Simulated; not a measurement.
What PBE and CCSD(T) cost for CHFN

CHFN has 4 atoms, and is taken here with a charge of −1 and with spin multiplicity 1. A run at the CCSD(T)/def2-TZVPPD level (131 basis functions) needed 4.5 s, on 2 threads of an Intel Xeon Platinum 8259CL (Cascade Lake). Every run below took under ten seconds.

Neighbour distances: C–N 1.16 Å, F–H 1.03 Å. No bond of normal length joins HF and CN, which come within 1.54 Å. Single points, run with an electronic-structure code. Settings: def2-TZVPPD (131 functions). Each one ran with 2 threads of an Intel Xeon Platinum 8259CL (Cascade Lake).

Method     Energy (hartree)  Correlation energy (hartree)  HOMO–LUMO gap (eV)  Wall time  Notes
PBE-D4     −193.22702        –                             –                   0.80 s
r²SCAN-D4  −193.33205        –                             –                   1.4 s
B3LYP-D4   −193.43967        –                             –                   1.1 s
PBE0-D4    −193.22034        –                             7.80                1.0 s
ωB97M-V    −193.37878        –                             –                   2.4 s
CCSD(T)    −193.09966        −0.65645                      –                   4.5 s      3 frozen orbitals

On like hardware and at like settings, ωB97M-V took about 1.7 times as long as r²SCAN-D4, and CCSD(T) about 3.2 times.

The CCSD(T) run was launched with:
    dft run in.yaml --threads 2 --pin off --events-out ev --progress --plain --max-ram 5222MiB

Each time is the wall time of a single run on a shared host, where other jobs can slow it. The program was a development build of December 2026, and later builds may differ in speed. Unless noted, its times include a search for a lower state from other starts. Results belong to these settings; their convergence is not shown here.
